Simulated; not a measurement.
# CB2ClF: results and run times by method

CB2ClF (SMILES FB=C=BCl) has 5 atoms, and is taken here as neutral and with spin multiplicity 3, which need not be its ground state. A run at the PBE0/def2-TZVPD level (197 basis functions) took 20 s, on 1 thread of an Intel Xeon 6975P-C (Granite Rapids).

Neighbour distances: B–Cl 1.69 Å, B–F 1.28 Å, B–C 1.36 Å. Single point, run with an electronic-structure code. Settings: def2-TZVPD (197 functions); unrestricted. PBE0 took 20 s on 1 thread of an Intel Xeon 6975P-C (Granite Rapids). Result: energy −647.46291 hartree.

Another geometry was used too. Neighbour distances: B–Cl 1.64 Å, B–F 1.29 Å, B–C 1.36 to 1.37 Å. Single point, run with an electronic-structure code. Settings: def2-SVP (74 functions); unrestricted; no search from other starts. r²SCAN-D4 took 16 s on 1 thread of an Intel Xeon 6975P-C (Granite Rapids). Result: energy −647.32587 hartree.

The PBE0/def2-TZVPD run was launched with `dft run input.yaml --threads 1 --pin off --max-ram 2610MiB --events-out events.jsonl --progress --plain --runs-dir runs`.

Each time is the wall time of a single run on a host shared with other jobs, which makes it rough. The program was a development build of December 2026, and later builds may differ in speed. Unless noted, its times include a search for a lower state from other starts. The results hold for the settings shown, and need not be converged.
